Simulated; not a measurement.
# C2H5AlSn: results and run times by method

C2H5AlSn has 9 atoms, and is taken here as neutral and with spin multiplicity 1. A run at the r²SCAN-D4/def2-SVP level (97 basis functions) needed 4.2 s, on 2 threads of an Intel Xeon at 2.5 GHz (Skylake/Cascade Lake).

Neighbour distances include: Sn–C 2.24 Å, Al–C 1.96 Å, C–C 1.35 Å, Sn–H 1.81 Å. Single points, computed with an electronic-structure code. Each run used 2 threads of an Intel Xeon at 2.5 GHz (Skylake/Cascade Lake).

| Method | Basis | Energy (hartree) | HOMO–LUMO gap (eV) | Wall time | Notes |
| --- | --- | --- | --- | --- | --- |
| r²SCAN-D4 | def2-SVP (97 functions) | −535.73129 | 2.49 | 4.2 s | no search from other starts; core potential |
| HF | STO-3G (51 functions) | −6279.92080 | – | 1.6 s |  |

No ratio is drawn from the two times, since the runs differ in settings.

The r²SCAN-D4/def2-SVP run was launched with `dft run input.yaml --threads 2 --pin off --max-ram 4350MiB --events-out events.jsonl --progress --plain --runs-dir runs`.

Times are wall-clock times, each measured once on a shared host, where other jobs can slow it. The program was a development build of December 2026, and later builds may differ in speed. Unless noted, its times include a search for a lower state from other starts. The results hold for the settings shown, and need not be converged.
